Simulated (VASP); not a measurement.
# Timings for LiH21O11: PBE and r²SCAN

The system is a disordered cell of composition LiH21O11. A run at the r²SCAN-D3(BJ) level (33 atoms, 1×1×1 k mesh) took 4.3 min in VASP, with 1 MPI rank on an Intel Xeon Platinum 8481C (Sapphire Rapids). Every run below took under five minutes.

Cell: 33 atoms, edges of 7.007 Å, angles of 90°, 10.42 Å³ per atom. Single point with forces and stress, run with VASP 6.6.1. Settings: plane waves to 520 eV with PAW (H, Li_sv, O); a 1×1×1 k mesh; no spin polarisation. PBE took 32 s with 1 MPI rank on an Intel Xeon 6975P-C (Granite Rapids). Result: gap 3.08 eV, largest force 6.472 eV/Å.

The forces show that the atoms are well away from equilibrium.

Cell: 33 atoms, edges of 7.007 Å, angles of 90°, 10.42 Å³ per atom. Its atoms' positions may differ from those above. Single point with forces and stress, computed with VASP 6.6.1. Settings: plane waves to 720 eV with PAW (H, Li_sv, O); a 1×1×1 k mesh; no spin polarisation. r²SCAN-D3(BJ) took 4.3 min with 1 MPI rank on an Intel Xeon Platinum 8481C (Sapphire Rapids). Result: gap 4.04 eV, pressure −0.2 GPa, largest force 4.899 eV/Å.

The forces show that the atoms are well away from equilibrium. The time of r²SCAN-D3(BJ) includes a first step with PBE, which took 60 s.

Each step of the r²SCAN-D3(BJ) run was launched with `mpirun -np 1 vasp_gam > vasp.out`.

Each time is the wall time of a single run on a shared host, where other jobs can slow it. Gaps lie between the cell's highest filled and lowest empty level on the k mesh. The 1×1×1 mesh is coarse, and a denser one would cost more. The results hold for the settings shown, and need not be converged.
